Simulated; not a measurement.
CF2SSi at 3 levels of theory: results, times and hardware

CF2SSi (SMILES F[Si](F)=C=S) has 5 atoms, and is taken here as neutral and with spin multiplicity 3, which need not be its ground state. A run at the MP2/def2-TZVPP level (177 basis functions) needed 34 s, on 1 thread of an Arm Neoverse V1. Every run below took under a minute.

Neighbour distances: Si–F 1.61 to 1.62 Å, C–S 1.57 Å, Si–C 1.76 Å. Single points, run with an electronic-structure code. Settings: unrestricted. Each one ran with 1 thread of an Arm Neoverse V1.

Method   Basis                       Energy (hartree)  Correlation energy (hartree)  Dipole (D)  Wall time  Notes
PBE0     def2-TZVPD (206 functions)  −925.12528        –                             0.97        25 s       also forces
MP2      def2-TZVPP (177 functions)  −924.25004        −0.88141                      –           34 s       13 frozen orbitals
CCSD(T)  def2-SVP (78 functions)     −923.53262        −0.72272                      –           24 s       13 frozen orbitals

No ratio to PBE0/def2-TZVPD is drawn for MP2/def2-TZVPP or CCSD(T)/def2-SVP, since the runs differ in settings. ⟨S²⟩ of the unrestricted determinant reaches 2.17, against 2.00 for a pure spin state.

The MP2/def2-TZVPP run was launched with:
    dft run input.yaml --threads 1 --pin off --max-ram 2610MiB --events-out events.jsonl --progress --plain --runs-dir runs

Each time is the wall time of a single run on a shared host, where other jobs can slow it. The program was a development build of December 2026, and later builds may differ in speed. Unless noted, its times include a search for a lower state from other starts. The results hold for the settings shown, and need not be converged.
